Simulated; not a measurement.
TaBr6 at 3 levels of theory: results, times and hardware

TaBr6 has 7 atoms, and is taken here with a charge of −1 and with spin multiplicity 3, which need not be its ground state. A run at the r²SCAN-D4/def2-SVP level (224 basis functions) took 89 s, on 4 threads of an Arm Neoverse V2, building on an earlier run. Every run below took under five minutes.

Neighbour distances: Ta–Br 2.55 Å. Single points, run with an electronic-structure code. Settings: unrestricted; no search from other starts; core potential. Hardware for each run: 4 threads of an Arm Neoverse V2.

Method     Basis                       Energy (hartree)  Wall time  Notes
PBE-D4     def2-SVP (224 functions)    −15498.18129      46 s
SVWN5      def2-TZVPP (344 functions)  −15481.00322      20 s       also forces
r²SCAN-D4  def2-SVP (224 functions)    −15500.45105      89 s       started from an earlier run

No ratio to PBE-D4/def2-SVP is drawn for r²SCAN-D4/def2-SVP, since the runs differ in settings.

The r²SCAN-D4/def2-SVP run was launched with:
    dft run in.yaml --threads 4 --pin off --events-out ev --progress --plain --max-ram 4787MiB

Each time is the wall time of a single run on a shared host, where other jobs can slow it. The times of the program are those of a development build of December 2026. Results belong to these settings; their convergence is not shown here.
